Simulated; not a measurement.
# How long does HSE06 take for BaMg3O4?

The system is a crystal of composition BaMg3O4. A run at the HSE06 level (8 atoms, 4×4×2 k mesh) took 75 s, on 4 threads of an Arm Neoverse N1. Every run below took under five minutes.

Cell: 8 atoms, space group P4/mmm, edges of 3.427, 3.427 and 9.171 Å, angles of 90°, 13.47 Å³ per atom. Single points with forces, stress and bands on a path, computed with an electronic-structure code. Settings: no spin polarisation. Each one ran with 4 threads of an Arm Neoverse N1.
- PBE (plane waves to 420 eV with PAW; 8×8×4 mesh; also fields on a grid): 11 s; gap 0.18 eV, pressure 2.7 GPa, largest force 0.143 eV/Å
- r²SCAN (plane waves to 500 eV with PAW; 8×8×4 mesh): 16 s; gap 0.82 eV, pressure 0.0 GPa, largest force 0.000 eV/Å
- HSE06 (plane waves to 420 eV with PAW; 4×4×2 mesh): 75 s; gap 1.59 eV, pressure −0.7 GPa, largest force 0.087 eV/Å
- PBE0 (plane waves to 420 eV with PAW; 4×4×2 mesh): 75 s; gap 2.30 eV, pressure −0.7 GPa, largest force 0.081 eV/Å

No ratio to PBE is drawn for r²SCAN, HSE06 or PBE0, since the runs differ in settings.

Starting cell: 8 atoms, space group P4/mmm, edges of 3.459, 3.459 and 9.224 Å, angles of 90°, 13.80 Å³ per atom. Relaxation of cell and atoms, run with an electronic-structure code. Settings: plane waves to 500 eV with PAW; a 6×6×4 k mesh; no spin polarisation. r²SCAN took 58 s on 4 threads of an Arm Neoverse N1. Result: relaxed volume 13.47 Å³/atom, gap 0.82 eV.

The HSE06 run was launched with `dft run input.yaml --threads 4 --pin off --max-ram 5529MiB --backend cpu --events-out ev --progress --plain --runs-dir out`.

Times are wall-clock times, each measured once on a shared host, where other jobs can slow it. The times of the program are those of a development build of December 2026. Gaps are read on the k mesh, which can miss the band edges. The results hold for the settings shown, and need not be converged.
